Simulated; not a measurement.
# What r²SCAN and PBE0 cost for GaAlN2H2

GaAlN2H2 (SMILES [NH]1[Al]2[NH][Ga]12) has 6 atoms, and is taken here as neutral and with spin multiplicity 1. A run at the PBE0/def2-TZVPD level (189 basis functions) took 4.8 s, on 2 threads of an Intel Xeon Platinum 8375C (Ice Lake). Every run below took under ten seconds.

Neighbour distances: Ga–Al 2.64 Å, Ga–N 2.28 Å, Al–N 1.72 Å, N–H 1.02 Å. Single points, run with an electronic-structure code. Hardware for each run: 2 threads of an Intel Xeon Platinum 8375C (Ice Lake).

| Method | Basis | Energy (hartree) | HOMO–LUMO gap (eV) | Wall time | Notes |
| --- | --- | --- | --- | --- | --- |
| r²SCAN-D4 | def2-SVP (88 functions) | −2277.48733 | 2.01 | 1.1 s | no search from other starts |
| HF | STO-3G (39 functions) | −2248.40453 | – | 0.70 s |  |

No cost ratio is given, since the runs differ in settings.

Another geometry was used too. Neighbour distances: Ga–Al 2.66 Å, Ga–N 1.95 Å, Al–N 1.79 Å, N–H 1.01 Å. Single point with forces, run with an electronic-structure code. Settings: def2-TZVPD (189 functions). PBE0 took 4.8 s on 2 threads of an Intel Xeon Platinum 8375C (Ice Lake). Result: energy −2277.57926 hartree, HOMO–LUMO gap 2.79 eV, dipole 1.04 D.

The PBE0/def2-TZVPD run was launched with `dft run input.yaml --threads 2 --pin off --max-ram 4350MiB --events-out events.jsonl --progress --plain --runs-dir runs`.

Times are wall-clock times, each measured once on a shared host, where other jobs can slow it. The program was a development build of December 2026, and later builds may differ in speed. Unless noted, its times include a search for a lower state from other starts. Results belong to these settings; their convergence is not shown here.
